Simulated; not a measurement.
# The cost of calculations on CsHgI3

The system is a crystal of composition CsHgI3. A relaxation of cell and atoms at the r²SCAN+rVV10 level (10 atoms, 4×4×4 k mesh) finished in 49 s, on 4 threads of an Arm Neoverse V2.

Starting cell: 10 atoms, space group Pm-3m, edges of 8.362 Å, angles of 60°, 41.35 Å³ per atom. Relaxation of cell and atoms, run with an electronic-structure code. Settings: plane waves to 500 eV with PAW; a 4×4×4 k mesh; no spin polarisation. r²SCAN+rVV10 took 49 s on 4 threads of an Arm Neoverse V2. Result: relaxed volume 42.04 Å³/atom, no gap.

Starting cell: 10 atoms, space group Fm-3m, edges of 8.801 Å, angles of 60°, 48.20 Å³ per atom. Relaxation of cell and atoms, run with an electronic-structure code. Settings: plane waves to 420 eV with PAW; a 4×4×4 k mesh; no spin polarisation. PBEsol took 21 s on 4 threads of an Arm Neoverse V2. Result: relaxed volume 41.35 Å³/atom, no gap.

The r²SCAN+rVV10 run was launched with `dft run input.yaml --threads 4 --pin off --max-ram 4608MiB --backend cpu --events-out ev --progress --plain --runs-dir out`.

Times are wall-clock times, each measured once on a shared host, where other jobs can slow it. The times of the program are those of a development build of December 2026. Results belong to these settings; their convergence is not shown here.
